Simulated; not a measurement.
CH2FNTe: results and run times by method

CH2FNTe (SMILES C=N[Te]F) has 6 atoms, and is taken here as neutral and with spin multiplicity 1. A run at the r²SCAN-D4/def2-SVP level (78 basis functions) finished in 2.3 s, on 1 thread of an Arm Neoverse V1. Every run below took under ten seconds.

Neighbour distances: Te–F 2.00 Å, N–Te 1.95 Å, C–N 1.25 Å, C–H 1.08 to 1.09 Å. Single points, run with an electronic-structure code. Each run used 1 thread of an Arm Neoverse V1.

Method     Basis                    Energy (hartree)  Wall time  Notes
r²SCAN-D4  def2-SVP (78 functions)  −461.71683        2.3 s      no search from other starts; core potential
HF         STO-3G (44 functions)    −6737.37943       0.52 s

No cost ratio is given, since the runs differ in settings.

The r²SCAN-D4/def2-SVP run was launched with:
    dft run input.yaml --threads 1 --pin off --max-ram 2610MiB --events-out events.jsonl --progress --plain --runs-dir runs

Times are wall-clock times, each measured once on a shared host, where other jobs can slow it. The program was a development build of December 2026, and later builds may differ in speed. Unless noted, its times include a search for a lower state from other starts. Results belong to these settings; their convergence is not shown here.
